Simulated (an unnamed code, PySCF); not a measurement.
# CH6BBrSi at 3 levels of theory: results, times and hardware

CH6BBrSi (SMILES CB[SiH2]Br) has 10 atoms, and is taken here as neutral and with spin multiplicity 1. An NMR calculation at the PBE0/pcSseg-1 level (129 basis functions) finished in PySCF, on 1 thread of an Arm Neoverse N1.

Neighbour distances include: Si–Br 2.25 Å, B–Si 1.95 Å, B–C 1.56 Å, Si–H 1.47 Å. Single points, run with the unnamed code. Each run used 2 threads of an Intel Xeon at 2.5 GHz (Skylake/Cascade Lake).
- r²SCAN-D4 (def2-SVP, 108 functions; no search from other starts): 9.4 s; energy −2929.69854 hartree
- HF (STO-3G, 43 functions): 1.7 s; energy −2895.58277 hartree

No cost ratio is given, since the runs differ in settings. A busy host probably lengthened the run of r²SCAN-D4/def2-SVP.

Neighbour distances include: Si–Br 2.25 Å, B–Si 1.95 Å, B–C 1.56 Å, Si–H 1.47 Å. NMR calculation with field gradients, computed with PySCF 2.14.0 (with in-house routines). Settings: pcSseg-1 (129 functions); density fitting; PBE0. Result: mean C shielding 162.7 ppm, mean H shielding 27.21 ppm, HOMO–LUMO gap 5.42 eV.

The r²SCAN-D4/def2-SVP run was launched with `dft run input.yaml --threads 2 --pin off --max-ram 4350MiB --events-out events.jsonl --progress --plain --runs-dir runs`.

Each time is the wall time of a single run on a shared host, where other jobs can slow it. The unnamed code was a development build of December 2026, and later builds may differ in speed. Unless noted, its times include a search for a lower state from other starts. The results hold for the settings shown, and need not be converged.
